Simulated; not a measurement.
# C3H6Si: results and run times by method

C3H6Si has 10 atoms, and is taken here with a charge of +1 and with spin multiplicity 2. A run at the r²SCAN50/aug-pcseg-2 level (326 basis functions) needed 2.6 min, on 2 threads of an Arm Neoverse V1. Every run below took under five minutes.

Neighbour distances: Si–C 1.87 Å, C–C 1.28 to 1.51 Å, Si–H 1.49 Å, C–H 1.08 to 1.10 Å. Single points, computed with an electronic-structure code. Settings: unrestricted. Hardware for each run: 2 threads of an Arm Neoverse V1.

| Method | Basis | Energy (hartree) | Wall time | Notes |
| --- | --- | --- | --- | --- |
| r²SCAN50 | aug-pcseg-2 (326 functions) | −406.89357 | 2.6 min |  |
| PBE-QIDH | 6-31G* (72 functions) | −406.52422 | 8.0 s | 8 frozen orbitals; also forces |

No ratio is drawn from the two times, since the runs differ in settings.

The r²SCAN50/aug-pcseg-2 run was launched with `dft run in.yaml --threads 2 --pin off --events-out ev --progress --plain --max-ram 4352MiB`.

Each time is the wall time of a single run on a shared host, where other jobs can slow it. The times of the program are those of a development build of December 2026. Unless noted, its times include a search for a lower state from other starts. The results hold for the settings shown, and need not be converged.
